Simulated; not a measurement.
# Timings for AlSi2NH8: r²SCAN and PBE0

AlSi2NH8 (SMILES [AlH2][N]([SiH3])[SiH3]) has 12 atoms, and is taken here as neutral and with spin multiplicity 3, which need not be its ground state. A run at the PBE0/def2-TZVPD level (238 basis functions) needed 59 s, on 2 threads of an Arm Neoverse V1.

Neighbour distances: Si–N 1.76 Å, Al–N 1.81 Å, Si–H 1.49 to 1.50 Å, Al–H 1.58 Å. Single point, computed with an electronic-structure code. Settings: def2-TZVPD (238 functions); unrestricted. PBE0 took 59 s on 2 threads of an Arm Neoverse V1. Result: energy −880.45742 hartree.

Another geometry was used too. Neighbour distances: Si–N 1.75 Å, Al–N 1.81 Å, Si–H 1.46 to 1.47 Å, Al–H 1.54 to 1.55 Å. Single point, run with an electronic-structure code. Settings: def2-SVP (108 functions); unrestricted; no search from other starts. r²SCAN-D4 took 5.1 s on 2 threads of an Arm Neoverse V1. Result: energy −880.44757 hartree.

The PBE0/def2-TZVPD run was launched with `dft run input.yaml --threads 2 --pin off --max-ram 5220MiB --events-out events.jsonl --progress --plain --runs-dir runs`.

Each time is the wall time of a single run on a shared host, where other jobs can slow it. The program was a development build of December 2026, and later builds may differ in speed. Unless noted, its times include a search for a lower state from other starts. The results hold for the settings shown, and need not be converged.
